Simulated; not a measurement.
# What PBE and B3LYP cost for CH8AlNOSi

CH8AlNOSi (SMILES N[CH2][Al]([OH])[SiH3]) has 13 atoms, and is taken here as neutral and with spin multiplicity 1. A geometry optimisation at the B3LYP-D4/def2-SVP level (118 basis functions) needed 35 s, on 2 threads of an AMD EPYC 9B45 (Zen 5).

Neighbour distances at the start include: Al–Si 2.35 Å, Al–O 1.86 Å, Al–C 2.00 Å, C–N 1.40 Å. Geometry optimisations, run with an electronic-structure code. Settings: def2-SVP (118 functions).
- PBE-D4: 21 s on 4 threads of an Intel Xeon Platinum 8488C (Sapphire Rapids); energy −704.07686 hartree, dipole 3.20 D
- B3LYP-D4: 35 s on 2 threads of an AMD EPYC 9B45 (Zen 5); energy −704.62655 hartree, dipole 3.09 D

No cost ratio is given, since the runs differ in hardware and settings.

The B3LYP-D4 run was launched with `dft run input.yaml --threads 2 --pin off --max-ram 3072MiB --backend cpu --events-out ev --progress --plain --runs-dir out`.

Times are wall-clock times, each measured once on a shared host, where other jobs can slow it. The program was a development build of December 2026, and later builds may differ in speed. Unless noted, its times include a search for a lower state from other starts. Results belong to these settings; their convergence is not shown here.
